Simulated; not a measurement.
How long does r²SCAN take for NaGa63HO96?

The system is a supercell of composition NaGa63HO96. A run at the r²SCAN level (161 atoms, 1×1×1 k mesh) finished in 16 s, on one NVIDIA H100 GPU and 4 threads of an AMD EPYC 7R13 (Zen 3).

Cell: 161 atoms, edges of 12.456, 12.333 and 11.754 Å, angles of 90°, 103.7° and 90°, 10.90 Å³ per atom. Single points with forces, computed with an electronic-structure code. Settings: a 1×1×1 k mesh; spin-polarised; total moment held. Each run used one NVIDIA H100 GPU and 4 threads of an AMD EPYC 7R13 (Zen 3).

Method  Basis                         Gap (eV)  Largest force (eV/Å)  Net moment (μB)  Wall time  Notes
PBE     PAW (an earlier set), 420 eV  0.02      0.053                 1.00             15 s       started from an earlier run
r²SCAN  PAW (an earlier set), 500 eV  0.02      0.310                 1.00             16 s

No ratio is drawn from the two times, since the runs differ in settings.

Each time is the wall time of a single run on a shared host, where other jobs can slow it. Other jobs may have used the GPU too. The program was a development build of December 2026, and later builds may differ in speed. With spin, its times can include a search for a lower state. Gaps lie between the cell's highest filled and lowest empty level on the k mesh. The results hold for the settings shown, and need not be converged.
